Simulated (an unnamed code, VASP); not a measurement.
# MgLaPd: results and run times by method

The system is a crystal of composition MgLaPd. A relaxation of cell and atoms at the r²SCAN level (9 atoms, 5×5×8 k mesh) took 3.3 min in the unnamed code, on 2 threads of an Intel Xeon 6975P-C (Granite Rapids), building on an earlier run.

Starting cell: 9 atoms, space group P-62m, edges of 7.563, 7.563 and 4.127 Å, angles of 90°, 90° and 60°, 22.71 Å³ per atom. Relaxation of cell and atoms, run with the unnamed code. Further output: DOS, Bader charges, populations and fields on a grid. Settings: plane waves to 500 eV with PAW; a 5×5×8 k mesh; no spin polarisation; started from an earlier run. r²SCAN took 3.3 min on 2 threads of an Intel Xeon 6975P-C (Granite Rapids). Result: relaxed volume 24.07 Å³/atom, no gap.

Another cell: 9 atoms, edges of 7.759, 7.759 and 4.145 Å, angles of 90°, 90° and 120°, 24.01 Å³ per atom. Single point with forces, stress and fields on a grid, computed with VASP 6.6.1. Settings: plane waves to 600 eV with PAW (La, Mg, Pd); a 6×6×8 k mesh; no spin polarisation; PBEsol. Result: no gap, pressure −2.3 GPa, largest force 0.118 eV/Å.

The r²SCAN run was launched with `dft run input.yaml --threads 2 --pin off --max-ram 3584MiB --backend cpu --events-out ev --progress --plain --runs-dir out`.

Each time is the wall time of a single run on a host shared with other jobs, which makes it rough. The unnamed code was a development build of December 2026, and later builds may differ in speed. The results hold for the settings shown, and need not be converged.
